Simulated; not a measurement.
# How long does PBE0 take for C21H15N3?

C21H15N3 has 39 atoms, and is taken here with a charge of +1 and with spin multiplicity 2. A run at the PBE0-D4/def2-TZVP level (834 basis functions) took 22 s, on one NVIDIA H100 GPU and 2 threads of an AMD EPYC 7R13 (Zen 3). Every run below took under a minute.

Neighbour distances: C–N 1.18 to 1.47 Å, C–C 1.40 to 1.54 Å, C–H 1.10 Å. Single points, run with an electronic-structure code. Settings: def2-TZVP (834 functions); unrestricted; no search from other starts; density fitting. Each one ran with one NVIDIA H100 GPU and 2 threads of an AMD EPYC 7R13 (Zen 3).

| Method | Energy (hartree) | Wall time | Notes |
| --- | --- | --- | --- |
| PBE-D4 | −972.34723 | 16 s | started from an earlier run |
| revPBE-D4 | −973.41597 | 16 s | started from an earlier run |
| PBE0-D4 | −972.37779 | 22 s |  |

No ratio to PBE-D4 is drawn for PBE0-D4, since the runs differ in settings.

The PBE0-D4 run was launched with `dft run in.yaml --threads 2 --pin off --events-out ev --progress --plain --max-ram 32768MiB --backend cuda --devices 0, --max-vram 18GiB`.

Each time is the wall time of a single run on a shared host, where other jobs can slow it. Other jobs may have used the GPU too. The times of the program are those of a development build of December 2026. Results belong to these settings; their convergence is not shown here.
